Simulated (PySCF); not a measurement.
# Timings for C3H4B2Cl2O2: PBE0 and CAM-B3LYP

C3H4B2Cl2O2 (SMILES ClB(Cl)[BH-]1OC=CC=[O+]1) has 13 atoms, and is taken here as neutral and with spin multiplicity 1. An NMR calculation at the CAM-B3LYP/def2-SVPD level (232 basis functions) finished in 62 s in PySCF, on 1 thread of an Arm Neoverse V1. Every run below took under five minutes.

Neighbour distances include: B–Cl 1.72 to 1.73 Å, C–O 1.26 Å, B–O 1.55 Å, C–C 1.39 Å. NMR calculations, computed with PySCF 2.14.0 (with in-house routines). Settings: density fitting. Each run used 1 thread of an Arm Neoverse V1.
- CAM-B3LYP (def2-SVPD, 232 functions): 62 s; mean C shielding 41.1 ppm, mean H shielding 25.46 ppm, HOMO–LUMO gap 6.71 eV
- PBE0 (MINI, 57 functions; also field gradients and a triplet excitation): 7.2 s; mean C shielding 95.7 ppm, mean H shielding 23.49 ppm, HOMO–LUMO gap 4.07 eV

No ratio is drawn from the two times, since the runs differ in settings.

Times are wall-clock times, each measured once on a shared host, where other jobs can slow it. The results hold for the settings shown, and need not be converged.
